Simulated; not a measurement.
# The cost of calculations on GaSi2HClF

GaSi2HClF has 6 atoms, and is taken here as neutral and with spin multiplicity 1. A run at the r²SCAN-D4/def2-SVP level (105 basis functions) finished in 1.2 s, on 2 threads of an Intel Xeon 6975P-C (Granite Rapids). Every run below took under ten seconds.

Neighbour distances include: Ga–Cl 2.72 Å, Ga–F 1.83 Å, Si–Cl 2.16 Å, Si–Si 2.20 Å. Single points, computed with an electronic-structure code. Each run used 2 threads of an Intel Xeon 6975P-C (Granite Rapids).

| Method | Basis | Energy (hartree) | HOMO–LUMO gap (eV) | Wall time | Notes |
| --- | --- | --- | --- | --- | --- |
| r²SCAN-D4 | def2-SVP (105 functions) | −3063.69940 | 1.22 | 1.2 s | no search from other starts |
| HF | STO-3G (51 functions) | −3025.15126 | – | 0.83 s |  |

No ratio is drawn from the two times, since the runs differ in settings.

The r²SCAN-D4/def2-SVP run was launched with `dft run input.yaml --threads 2 --pin off --max-ram 4350MiB --events-out events.jsonl --progress --plain --runs-dir runs`.

Times are wall-clock times, each measured once on a host shared with other jobs, which makes it rough. The times of the program are those of a development build of December 2026. Unless noted, its times include a search for a lower state from other starts. Results belong to these settings; their convergence is not shown here.
